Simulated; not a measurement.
# NaGaH2 at 6 levels of theory: results, times and hardware

NaGaH2 has 4 atoms, and is taken here as neutral and with spin multiplicity 1. A run at the CCSD(T)/def2-TZVPP level (108 basis functions) needed 5.5 s, on 2 threads of an Arm Neoverse V1. Every run below took under ten seconds.

Neighbour distances: Na–Ga 2.99 Å, Ga–H 1.80 Å, Na–H 2.10 Å. Single points, computed with an electronic-structure code. Settings: def2-TZVPP (108 functions). Each run used 2 threads of an Arm Neoverse V1.

| Method | Energy (hartree) | Correlation energy (hartree) | HOMO–LUMO gap (eV) | Wall time | Notes |
| --- | --- | --- | --- | --- | --- |
| PBE-D4 | −2087.91238 | – | – | 1.2 s |  |
| r²SCAN-D4 | −2088.27664 | – | – | 2.7 s |  |
| B3LYP-D4 | −2088.39888 | – | – | 1.8 s |  |
| PBE0-D4 | −2087.96381 | – | 3.36 | 1.4 s |  |
| ωB97M-V | −2088.19245 | – | – | 6.0 s |  |
| CCSD(T) | −2086.67346 | −0.43853 | – | 5.5 s | 10 frozen orbitals |

On like hardware and at like settings, r²SCAN-D4 took about 2.1 times as long as PBE-D4, ωB97M-V about 4.8 times and CCSD(T) about 4.4 times.

The CCSD(T) run was launched with `dft run in.yaml --threads 2 --pin off --events-out ev --progress --plain --max-ram 4352MiB`.

Times are wall-clock times, each measured once on a shared host, where other jobs can slow it. The program was a development build of December 2026, and later builds may differ in speed. Unless noted, its times include a search for a lower state from other starts. The results hold for the settings shown, and need not be converged.
